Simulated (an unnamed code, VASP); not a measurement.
# Timings for Si16N16O7: PBEsol and PBE0

The system is a supercell of composition Si16N16O7 with a charge of +2 per cell. A run at the PBE0 level (39 atoms, 1×1×1 shifted k mesh) needed 37 s in the unnamed code, on 4 threads of an Intel Xeon Platinum 8488C (Sapphire Rapids), building on an earlier run.

Cell: 39 atoms, edges of 7.356, 10.161 and 10.489 Å, angles of 41.7°, 66.8° and 71.5°, 12.28 Å³ per atom. Single points with forces, computed with the unnamed code. Settings: plane waves to 420 eV with PAW; a 1×1×1 shifted k mesh; no spin polarisation. Hardware for each run: 4 threads of an Intel Xeon Platinum 8488C (Sapphire Rapids).

| Method | Gap (eV) | Largest force (eV/Å) | Wall time | Notes |
| --- | --- | --- | --- | --- |
| PBEsol | 0.17 | 2.158 | 4.6 s |  |
| PBE0 | 1.48 | 4.022 | 37 s | started from an earlier run |

No cost ratio is given, since the runs differ in settings. From PBEsol to PBE0 the gap goes from 0.17 to 1.48 eV. The forces show that the atoms are well away from equilibrium.

Another structure of this composition: 39 atoms, edges of 7.355, 10.161 and 10.489 Å, angles of 41.7°, 66.8° and 71.5°, 12.28 Å³ per atom. Single point with forces and stress, run with VASP 6.6.1. Settings: plane waves to 520 eV with PAW (N, O, Si); a 1×1×1 k mesh; no spin polarisation; PBE0 (PRECFOCK = Fast). Result: largest force 0.245 eV/Å.

The PBE0 (unnamed code) run was launched with `dft run input.yaml --threads 4 --pin off --max-ram 9420MiB --backend cpu --events-out ev --progress --plain --runs-dir out`.

Times are wall-clock times, each measured once on a shared host, where other jobs can slow it. The unnamed code was a development build of December 2026, and later builds may differ in speed. Gaps lie between the cell's highest filled and lowest empty level on the k mesh. The 1×1×1 mesh is coarse, and a denser one would cost more. Results belong to these settings; their convergence is not shown here.
